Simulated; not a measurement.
# Timings for Ga64GeO95: PBEsol and HSE06

The system is a supercell of composition Ga64GeO95. A run at the HSE06 level (160 atoms, 1×1×1 shifted k mesh) finished in 2.8 min, on one NVIDIA GB300 GPU and 8 threads of an Arm Neoverse V2. Every run below took under five minutes.

Cell: 160 atoms, edges of 12.277, 12.189 and 11.621 Å, angles of 90°, 103.7° and 90°, 10.56 Å³ per atom. Single point with forces, populations and analysis of states, run with an electronic-structure code. Settings: plane waves to 420 eV with PAW; a 1×1×1 shifted k mesh; no spin polarisation; symmetry off. HSE06 took 2.8 min on one NVIDIA GB300 GPU and 8 threads of an Arm Neoverse V2. Result: gap 2.71 eV, largest force 0.228 eV/Å.

Starting cell: 160 atoms, edges of 12.277, 12.189 and 11.621 Å, angles of 90°, 103.7° and 90°, 10.56 Å³ per atom. Its atoms' positions may differ from those above. Relaxation of the atoms, run with an electronic-structure code. Further output: populations. Settings: plane waves to 420 eV with PAW; a 1×1×1 shifted k mesh; no spin polarisation; symmetry off. PBEsol took 30 s on one NVIDIA GB300 GPU and 8 threads of an Arm Neoverse V2. Result: gap 1.46 eV.

The HSE06 run was launched with `dft run in.yaml --threads 8 --pin off --max-ram 118750MiB --runs-dir r --events-out ev --progress --plain --backend cuda --devices 0,`.

Each time is the wall time of a single run on a shared host, where other jobs can slow it. Other jobs may have used the GPU too. The program was a development build of December 2026, and later builds may differ in speed. Gaps lie between the cell's highest filled and lowest empty level on the k mesh. The results hold for the settings shown, and need not be converged.
